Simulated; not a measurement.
# CHCl2Si2 at 2 levels of theory: results, times and hardware

CHCl2Si2 (SMILES ClC=[Si]=[Si]Cl) has 6 atoms, and is taken here as neutral and with spin multiplicity 2. A run at the r²SCAN-D4/def2-SVP level (91 basis functions) finished in 5.1 s, on 2 threads of an Arm Neoverse V2.

Neighbour distances include: Si–Cl 2.13 Å, Si–Si 2.22 Å, C–Cl 1.78 Å, Si–C 1.78 Å. Single points, run with an electronic-structure code. Settings: unrestricted. Each one ran with 2 threads of an Arm Neoverse V2.

| Method | Basis | Energy (hartree) | Wall time | Notes |
| --- | --- | --- | --- | --- |
| r²SCAN-D4 | def2-SVP (91 functions) | −1537.36939 | 5.1 s | no search from other starts |
| HF | STO-3G (42 functions) | −1518.25388 | 1.7 s |  |

No ratio is drawn from the two times, since the runs differ in settings. ⟨S²⟩ of the unrestricted determinant reaches 1.53, against 0.75 for a pure spin state.

The r²SCAN-D4/def2-SVP run was launched with `dft run input.yaml --threads 2 --pin off --max-ram 4350MiB --events-out events.jsonl --progress --plain --runs-dir runs`.

Times are wall-clock times, each measured once on a shared host, where other jobs can slow it. The program was a development build of December 2026, and later builds may differ in speed. Unless noted, its times include a search for a lower state from other starts. The results hold for the settings shown, and need not be converged.
